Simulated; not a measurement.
# What r²SCAN and CCSD(T) cost for C3H2BrClN2

C3H2BrClN2 (SMILES Clc1ncc(Br)[nH]1) has 9 atoms, and is taken here as neutral and with spin multiplicity 1. A run at the CCSD(T)/def2-SVP level (130 basis functions) finished in 1.7 min, on 2 threads of an AMD EPYC (Zen 3). Every run below took under five minutes.

Neighbour distances include: C–Br 1.87 Å, C–Cl 1.72 Å, C–N 1.31 to 1.39 Å, C–C 1.39 Å. Single points, run with an electronic-structure code. Each run used 2 threads of an AMD EPYC (Zen 3).
- MP2 (def2-TZVPP, 273 functions; 19 frozen orbitals): 39 s; energy −3256.98540 hartree, correlation energy −1.33609 hartree
- CCSD(T) (def2-SVP, 130 functions; 19 frozen orbitals): 1.7 min; energy −3256.06472 hartree, correlation energy −1.14383 hartree

No cost ratio is given, since the runs differ in settings.

Another geometry was used too. Neighbour distances include: C–Br 1.87 Å, C–Cl 1.69 Å, C–N 1.30 to 1.37 Å, C–C 1.37 Å. Single point, run with an electronic-structure code. Settings: def2-SVP (130 functions); no search from other starts. r²SCAN-D4 took 2.7 s on 2 threads of an Intel Xeon at 2.7 GHz. Result: energy −3258.59083 hartree.

The CCSD(T)/def2-SVP run was launched with `dft run input.yaml --threads 2 --pin off --max-ram 5220MiB --events-out events.jsonl --progress --plain --runs-dir runs`.

Each time is the wall time of a single run on a shared host, where other jobs can slow it. The program was a development build of December 2026, and later builds may differ in speed. Unless noted, its times include a search for a lower state from other starts. The results hold for the settings shown, and need not be converged.
